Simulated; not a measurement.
# How long does CCSD(T) take for Li2H4?

Li2H4 has 6 atoms, and is taken here with a charge of −1 and with spin multiplicity 2. A run at the CCSD(T)/def2-TZVPPD level (112 basis functions) took 4.0 s, on 4 threads of an Arm Neoverse V2, building on an earlier run. Every run below took under ten seconds.

Neighbour distances: Li–H 1.67 to 1.86 Å. Single points, run with an electronic-structure code. Settings: unrestricted; no search from other starts. Hardware for each run: 4 threads of an Arm Neoverse V2.

| Method | Basis | Energy (hartree) | Correlation energy (hartree) | Wall time | Notes |
| --- | --- | --- | --- | --- | --- |
| BLYP-D4 | def2-TZVPD (70 functions) | −17.35814 | – | 0.50 s | started from an earlier run |
| PBE-D4 | def2-TZVPD (70 functions) | −17.30383 | – | 0.45 s | started from an earlier run |
| r²SCAN-D4 | def2-TZVPD (70 functions) | −17.34383 | – | 1.1 s | started from an earlier run; also forces |
| HF | 6-31G (26 functions) | −17.08885 | – | 0.05 s |  |
| BHLYP-D4 | def2-TZVPD (70 functions) | −17.35147 | – | 0.55 s | started from an earlier run |
| HSE06-D4 | def2-TZVPD (70 functions) | −17.30881 | – | 0.55 s | started from an earlier run |
| ωB97M-V | def2-TZVPD (70 functions) | −17.31665 | – | 1.6 s | started from an earlier run |
| PBE-QIDH | def2-TZVPD (70 functions) | −17.30657 | – | 0.50 s | no frozen orbitals; started from an earlier run |
| MP2 | def2-TZVPD (70 functions) | −17.26222 | −0.14721 | 0.15 s | no frozen orbitals; started from an earlier run |
| RPA@PBE | def2-TZVPD (70 functions) | −17.45280 | −0.34734 | 0.55 s | no frozen orbitals; started from an earlier run |
| CCSD(T) | def2-TZVPPD (112 functions) | −17.31576 | −0.19831 | 4.0 s | no frozen orbitals; started from an earlier run |

No ratio to PBE-D4/def2-TZVPD is drawn for the higher levels, because of different settings or a start from an earlier run. The highest filled level lies above zero in at least one run, where the extra charge is then held only by the finite basis.

The CCSD(T)/def2-TZVPPD run was launched with `dft run in.yaml --threads 4 --pin off --events-out ev --progress --plain --max-ram 3916MiB`.

Each time is the wall time of a single run on a host shared with other jobs, which makes it rough. The program was a development build of December 2026, and later builds may differ in speed. The results hold for the settings shown, and need not be converged.
